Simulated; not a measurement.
# The cost of calculations on C3H7NO

C3H7NO has 12 atoms, and is taken here with a charge of −1 and with spin multiplicity 2. A run at the r²SCAN0-D4/6-31++G** level (132 basis functions) finished in 6.5 s, on 4 threads of an Intel Xeon 6975P-C (Granite Rapids). Every run below took under ten seconds.

Neighbour distances include: C–O 1.41 Å, C–N 1.38 Å, C–C 1.34 to 1.50 Å, O–H 0.96 Å. Single point with forces, computed with an electronic-structure code. Settings: 6-31++G** (132 functions); unrestricted. r²SCAN0-D4 took 6.5 s on 4 threads of an Intel Xeon 6975P-C (Granite Rapids). Result: energy −248.30360 hartree.

Another geometry was used too. Neighbour distances include: C–O 1.28 Å, C–N 1.29 Å, C–C 1.40 to 1.85 Å, N–H 0.92 to 1.05 Å. No bond of normal length joins C3H5NO, H and H, which come within 1.27 Å. The geometry need not be a minimum. Single point, run with an electronic-structure code. Settings: 6-31++G** (132 functions); restricted open-shell. B97 took 7.0 s on 4 threads of an Intel Xeon 6975P-C (Granite Rapids). Result: energy −248.24309 hartree.

The r²SCAN0-D4 run was launched with `dft run in.yaml --threads 4 --pin off --events-out ev --progress --plain --max-ram 10444MiB`.

Times are wall-clock times, each measured once on a shared host, where other jobs can slow it. The times of the program are those of a development build of December 2026. Unless noted, its times include a search for a lower state from other starts. The results hold for the settings shown, and need not be converged.
